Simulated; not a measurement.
Timings for PO2: PBE, CCSD(T) and more

PO2 has 3 atoms, and is taken here as neutral and with spin multiplicity 6, which need not be its ground state. A run at the CCSD(T)/cc-pVDZ level (46 basis functions) finished in 13 s, on 1 thread of an Arm Neoverse V1. Every run below took under a minute.

Neighbour distances: P–O 1.72 Å, O–O 1.33 Å. Single points, run with an electronic-structure code. Settings: cc-pVDZ (46 functions). Each one ran with 1 thread of an Arm Neoverse V1.

Method            Energy (hartree)  Correlation energy (hartree)  Wall time  Notes
PBE               −491.12623        –                             1.5 s      unrestricted
revPBE            −491.32688        –                             1.6 s      unrestricted
B97M-V            −491.28034        –                             7.0 s      unrestricted
r²SCAN            −491.33238        –                             4.8 s      unrestricted
HF                −490.11193        –                             0.93 s     unrestricted
B3LYP             −491.42913        –                             1.9 s      unrestricted
PBE0              −491.13185        –                             1.9 s      unrestricted
ωB97M-V           −491.34386        –                             9.0 s      unrestricted
B2PLYP            −491.16052        –                             3.2 s      7 frozen orbitals; unrestricted
MP2               −490.51020        −0.42139                      3.8 s      7 frozen orbitals; restricted open-shell; also forces
RPA@PBE           −490.75880        −0.69744                      2.5 s      7 frozen orbitals; unrestricted
SC-NEVPT2(15,10)  −490.50606        –                             9.5 s      frozen core; restricted open-shell; also forces
CCSD(T)           −490.57437        −0.47085                      13 s       7 frozen orbitals; unrestricted

No ratio to PBE is drawn for the higher levels, because of different settings or searches for a lower state. Some correlated runs don't start from the lowest Hartree–Fock determinant. The T1 diagnostic reaches 0.089, so coupled cluster is less dependable here than usual.

The CCSD(T) run was launched with:
    dft run in.yaml --threads 1 --pin off --events-out ev --progress --plain --max-ram 2393MiB

Times are wall-clock times, each measured once on a shared host, where other jobs can slow it. The program was a development build of December 2026, and later builds may differ in speed. Unless noted, its times include a search for a lower state from other starts. The results hold for the settings shown, and need not be converged.
